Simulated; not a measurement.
# The cost of calculations on Si53S

The system is a supercell of composition Si53S. A run at the HSE06 level (54 atoms, 1×1×1 shifted k mesh) finished in 43 s, on one NVIDIA H100 GPU and 4 threads of an AMD EPYC 7R13 (Zen 3), building on an earlier run. Every run below took under a minute.

Cell: 54 atoms, edges of 11.603 Å, angles of 60°, 20.46 Å³ per atom. Single points with forces, computed with an electronic-structure code. Settings: no spin polarisation. Each run used one NVIDIA H100 GPU and 4 threads of an AMD EPYC 7R13 (Zen 3).
- PBE (plane waves to 420 eV with PAW (an earlier set); 2×2×2 shifted mesh; started from an earlier run; also populations and analysis of states): 13 s; gap 0.28 eV, largest force 0.029 eV/Å
- r²SCAN (plane waves to 500 eV with PAW (an earlier set); 2×2×2 shifted mesh): 10 s; gap 0.29 eV, largest force 0.059 eV/Å
- HSE06 (plane waves to 420 eV with PAW (an earlier set); 1×1×1 shifted mesh; started from an earlier run; also populations and analysis of states): 43 s; largest force 0.301 eV/Å

No ratio to PBE is drawn for r²SCAN or HSE06, since the runs differ in settings. At one k point in this cell, the results of HSE06 may be off. A busy host probably lengthened the run of HSE06.

Times are wall-clock times, each measured once on a shared host, where other jobs can slow it. Other jobs may have used the GPU too. The program was a development build of December 2026, and later builds may differ in speed. Gaps lie between the cell's highest filled and lowest empty level on the k mesh. Results belong to these settings; their convergence is not shown here.
